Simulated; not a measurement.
# The cost of calculations on CH4MgN

CH4MgN has 7 atoms, and is taken here with a charge of −1 and with spin multiplicity 1. A run at the CCSD(T)/def2-TZVPPD level (177 basis functions) needed 50 s, on 2 threads of an Arm Neoverse V1. Every run below took under a minute.

Neighbour distances: Mg–N 1.80 Å, C–N 1.40 Å, Mg–H 1.75 Å, C–H 1.12 Å. Single points, computed with an electronic-structure code. Settings: def2-TZVPPD (177 functions). Each one ran with 2 threads of an Arm Neoverse V1.
- PBE-D4: 1.8 s; energy −295.09206 hartree
- r²SCAN-D4: 3.2 s; energy −295.24861 hartree
- B3LYP-D4: 2.5 s; energy −295.37014 hartree
- PBE0-D4: 2.1 s; energy −295.10857 hartree, HOMO–LUMO gap 2.91 eV
- ωB97M-V: 8.5 s; energy −295.26763 hartree
- CCSD(T) (3 frozen orbitals): 50 s; energy −294.87887 hartree, correlation energy −0.68029 hartree

With matching settings and hardware, r²SCAN-D4 took about 1.8 times as long as PBE-D4, ωB97M-V about 4.7 times and CCSD(T) about 28 times. The highest filled level lies above zero in at least one run, where the extra charge is then held only by the finite basis.

The CCSD(T) run was launched with `dft run in.yaml --threads 2 --pin off --events-out ev --progress --plain --max-ram 4352MiB`.

Each time is the wall time of a single run on a shared host, where other jobs can slow it. The program was a development build of December 2026, and later builds may differ in speed. Unless noted, its times include a search for a lower state from other starts. The results hold for the settings shown, and need not be converged.
